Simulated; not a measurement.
# AuAg3 at 2 levels of theory: results, times and hardware

The system is a crystal of composition AuAg3. A relaxation of cell and atoms at the r²SCAN level (4 atoms, 16×16×16 k mesh) finished in 8.0 min, on 1 thread of an Arm Neoverse V2. Every run below took under ten minutes.

Starting cell: 4 atoms, space group I4/mmm, edges of 5.027 Å, angles of 131.6°, 131.6° and 70.8°, 17.38 Å³ per atom. Relaxations of cell and atoms, computed with an electronic-structure code. Settings: a 16×16×16 k mesh; no spin polarisation.

| Method | Basis | Relaxed volume (Å³/atom) | Gap (eV) | Wall time | Hardware |
| --- | --- | --- | --- | --- | --- |
| PBE | PAW, 420 eV | 17.83 | none | 3.2 min | 1 thread, Intel Xeon Platinum 8488C (Sapphire Rapids) |
| r²SCAN | PAW, 500 eV | 17.33 | none | 8.0 min | 1 thread, Arm Neoverse V2 |

No cost ratio is given, since the runs differ in hardware and settings.

The r²SCAN run was launched with `dft run input.yaml --threads 1 --pin off --max-ram 3072MiB --backend cpu --events-out ev --progress --plain --runs-dir out`.

Each time is the wall time of a single run on a shared host, where other jobs can slow it. The times of the program are those of a development build of December 2026. Results belong to these settings; their convergence is not shown here.
